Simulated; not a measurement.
What PBE and CCSD(T) cost for CH15FOSi4

CH15FOSi4 has 22 atoms, and is taken here as neutral and with spin multiplicity 1. A run at the CCSD(T)/def2-TZVPP level (471 basis functions) needed 32 s, on one NVIDIA H100 GPU and 4 threads of an AMD EPYC 7R13 (Zen 3). Every run below took under a minute.

Neighbour distances include: Si–Si 2.35 to 2.52 Å, Si–F 1.86 Å, Si–C 1.88 Å, Si–H 1.48 to 1.54 Å. No bond of normal length joins CH12FSi4, H2O and H, which come within 1.45 Å. The geometry comes from a search for a transition state. Single points, run with an electronic-structure code.

Method     Basis                       Energy (hartree)  Correlation energy (hartree)  HOMO–LUMO gap (eV)  Wall time  Hardware                                            Notes
BLYP-D4    def2-TZVPP (471 functions)  −1380.19879       –                             –                   4.0 s      1 × NVIDIA H100 + 4 threads, AMD EPYC 7R13 (Zen 3)
PBE-D4     def2-TZVPP (471 functions)  −1379.41767       –                             –                   4.0 s      1 × NVIDIA H100 + 4 threads, AMD EPYC 7R13 (Zen 3)
B97M-V     def2-TZVPP (471 functions)  −1379.89029       –                             –                   7.0 s      1 × NVIDIA H100 + 4 threads, AMD EPYC 7R13 (Zen 3)
r²SCAN-D4  def2-TZVPP (471 functions)  −1380.03876       –                             –                   5.5 s      1 × NVIDIA H100 + 4 threads, AMD EPYC 7R13 (Zen 3)
HF         STO-3G (66 functions)       −1360.19458       –                             –                   0.40 s     4 threads, AMD EPYC 7R13 (Zen 3)
B3LYP-D4   def2-TZVPP (471 functions)  −1380.37275       –                             –                   2.7 s      1 × NVIDIA H100 + 4 threads, AMD EPYC 7R13 (Zen 3)
PBE0-D4    def2-TZVPP (471 functions)  −1379.53847       –                             5.15                4.2 s      1 × NVIDIA H100 + 4 threads, AMD EPYC 7R13 (Zen 3)
ωB97M-V    def2-TZVPP (471 functions)  −1380.03929       –                             –                   8.0 s      1 × NVIDIA H100 + 4 threads, AMD EPYC 7R13 (Zen 3)
B2PLYP     def2-TZVPP (471 functions)  −1379.59173       –                             –                   5.5 s      1 × NVIDIA H100 + 4 threads, AMD EPYC 7R13 (Zen 3)  23 frozen orbitals
MP2        def2-QZVPP (901 functions)  −1378.07286       −1.37161                      –                   7.0 s      1 × NVIDIA H100 + 4 threads, AMD EPYC 7R13 (Zen 3)  23 frozen orbitals
RPA@PBE    def2-TZVPP (471 functions)  −1378.75773       −2.22003                      –                   6.5 s      1 × NVIDIA H100 + 4 threads, AMD EPYC 7R13 (Zen 3)  23 frozen orbitals
CCSD(T)    def2-TZVPP (471 functions)  −1378.07481       −1.41929                      –                   32 s       1 × NVIDIA H100 + 4 threads, AMD EPYC 7R13 (Zen 3)  23 frozen orbitals

No ratio to PBE-D4/def2-TZVPP is drawn for the higher levels, because of different settings or a GPU on a shared host.

The CCSD(T)/def2-TZVPP run was launched with:
    dft run in.yaml --threads 4 --pin off --events-out ev --progress --plain --max-ram 46080MiB --backend cuda --devices 0, --max-vram 37GiB

Times are wall-clock times, each measured once on a shared host, where other jobs can slow it. Other jobs may have used the GPU too. The program was a development build of December 2026, and later builds may differ in speed. Unless noted, its times include a search for a lower state from other starts. Results belong to these settings; their convergence is not shown here.
